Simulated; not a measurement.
# How long does CCSD(T) take for CH2AlS?

CH2AlS has 5 atoms, and is taken here with a charge of +1 and with spin multiplicity 1. A run at the CCSD(T)/def2-TZVPP level (143 basis functions) finished in 11 s, on 2 threads of an AMD EPYC 7R32. Every run below took under a minute.

Neighbour distances: C–S 1.57 Å, Al–C 1.82 Å, S–H 1.37 Å, Al–H 1.55 Å. Single points, run with an electronic-structure code. Settings: def2-TZVPP (143 functions). Each run used 2 threads of an AMD EPYC 7R32.
- PBE-D4: 1.1 s; energy −679.22353 hartree
- r²SCAN-D4: 2.0 s; energy −679.49612 hartree
- B3LYP-D4: 1.5 s; energy −679.62396 hartree
- PBE0-D4: 1.4 s; energy −679.27353 hartree, HOMO–LUMO gap 2.93 eV
- ωB97M-V: 4.1 s; energy −679.52202 hartree
- CCSD(T) (11 frozen orbitals): 11 s; energy −678.57860 hartree, correlation energy −0.42687 hartree

With matching settings and hardware, r²SCAN-D4 took about 1.7 times as long as PBE-D4, ωB97M-V about 3.6 times and CCSD(T) about 9.6 times.

The CCSD(T) run was launched with `dft run in.yaml --threads 2 --pin off --events-out ev --progress --plain --max-ram 4352MiB`.

Each time is the wall time of a single run on a shared host, where other jobs can slow it. The program was a development build of December 2026, and later builds may differ in speed. Unless noted, its times include a search for a lower state from other starts. The results hold for the settings shown, and need not be converged.
